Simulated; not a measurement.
# Timings for HfHSClF2: BLYP, CCSD(T) and more

HfHSClF2 (SMILES [F][Hf]([F])([SH])[Cl]) has 6 atoms, and is taken here as neutral and with spin multiplicity 1. A run at the CCSD(T)/def2-QZVPP level (365 basis functions) took 12 s, on one NVIDIA H100 GPU and 2 threads of an AMD EPYC 7R13 (Zen 3). Every run below took under five minutes.

Neighbour distances: Hf–Cl 2.34 Å, Hf–S 2.43 Å, Hf–F 1.89 Å, S–H 1.35 Å. Single points, run with an electronic-structure code. Settings: core potential.

| Method | Basis | Energy (hartree) | Correlation energy (hartree) | HOMO–LUMO gap (eV) | Dipole (D) | Wall time | Hardware | Notes |
| --- | --- | --- | --- | --- | --- | --- | --- | --- |
| BLYP-D4 | def2-TZVPP (216 functions) | −1107.10979 | – | 4.49 | – | 2.8 s | 2 threads, AMD EPYC 7R13 (Zen 3) |  |
| revPBE-D4 | def2-TZVPP (216 functions) | −1106.96815 | – | 4.59 | – | 2.7 s | 2 threads, AMD EPYC 7R13 (Zen 3) |  |
| B97M-V | def2-TZVPP (216 functions) | −1106.85224 | – | 5.13 | – | 9.5 s | 2 threads, AMD EPYC 7R13 (Zen 3) |  |
| r²SCAN-D4 | def2-TZVPP (216 functions) | −1107.02529 | – | 5.05 | 0.75 | 6.5 s | 2 threads, AMD EPYC 7R13 (Zen 3) | also forces |
| HSE06-D4 | def2-TZVPP (216 functions) | −1106.61893 | – | 5.88 | – | 4.8 s | 2 threads, AMD EPYC 7R13 (Zen 3) |  |
| LC-ωPBE | def2-TZVPP (216 functions) | −1106.80359 | – | 11.72 | – | 3.5 s | 2 threads, AMD EPYC 7R13 (Zen 3) |  |
| PBE0-D4 | def2-TZVPP (216 functions) | −1106.64326 | – | 6.66 | – | 4.1 s | 2 threads, AMD EPYC 7R13 (Zen 3) |  |
| B2PLYP | def2-TZVPP (216 functions) | −1106.67371 | – | – | – | 9.5 s | 2 threads, AMD EPYC 7R13 (Zen 3) | 12 frozen orbitals |
| RPA@PBE | def2-TZVPP (216 functions) | −1106.13720 | −1.81269 | – | – | 6.5 s | 2 threads, AMD EPYC 7R13 (Zen 3) | 12 frozen orbitals |
| CCSD(T) | def2-TZVPP (216 functions) | −1105.66217 | −1.25282 | – | – | 3.0 s | 1 × NVIDIA H100 + 2 threads, AMD EPYC 7R13 (Zen 3) | 12 frozen orbitals |
| CCSD(T) | def2-QZVPP (365 functions) | −1105.83178 | −1.38835 | – | – | 12 s | 1 × NVIDIA H100 + 2 threads, AMD EPYC 7R13 (Zen 3) | 12 frozen orbitals |

With matching settings and hardware, B97M-V/def2-TZVPP took about 3.4 times as long as BLYP-D4/def2-TZVPP, PBE0-D4/def2-TZVPP about 1.5 times and RPA@PBE/def2-TZVPP about 2.3 times. No ratio to BLYP-D4/def2-TZVPP is drawn for some of the others, because of different hardware or settings or possibly different loads on the hosts.

Neighbour distances at the start: Hf–Cl 2.36 Å, Hf–S 2.44 Å, Hf–F 1.91 Å, S–H 1.37 Å. Geometry optimisations, run with an electronic-structure code. Settings: core potential.

| Method | Basis | Energy (hartree) | Correlation energy (hartree) | Dipole (D) | Wall time | Hardware |
| --- | --- | --- | --- | --- | --- | --- |
| HF | def2-SVP (101 functions) | −1103.84027 | – | 0.96 | 76 s | 1 thread, Intel Xeon at 2.5 GHz (Skylake/Cascade Lake) |
| PBE0-D4 | def2-TZVP (182 functions) | −1106.63717 | – | 0.79 | 25 s | 1 × NVIDIA H100 + 2 threads, AMD EPYC 7R13 (Zen 3) |
| MP2 | def2-SVP (101 functions) | −1104.69513 | −0.85598 | – | 41 s | 1 thread, Arm Neoverse V2 |

No ratio to HF/def2-SVP is drawn for PBE0-D4/def2-TZVP or MP2/def2-SVP, since the runs differ in hardware or settings.

The CCSD(T)/def2-QZVPP run was launched with `dft run in.yaml --threads 2 --pin off --events-out ev --progress --plain --max-ram 22528MiB --backend cuda --devices 0, --max-vram 18GiB`.

Times are wall-clock times, each measured once on a host shared with other jobs, which makes it rough. Other jobs may have used the GPU too. The times of the program are those of a development build of December 2026. Unless noted, its times include a search for a lower state from other starts. Results belong to these settings; their convergence is not shown here.
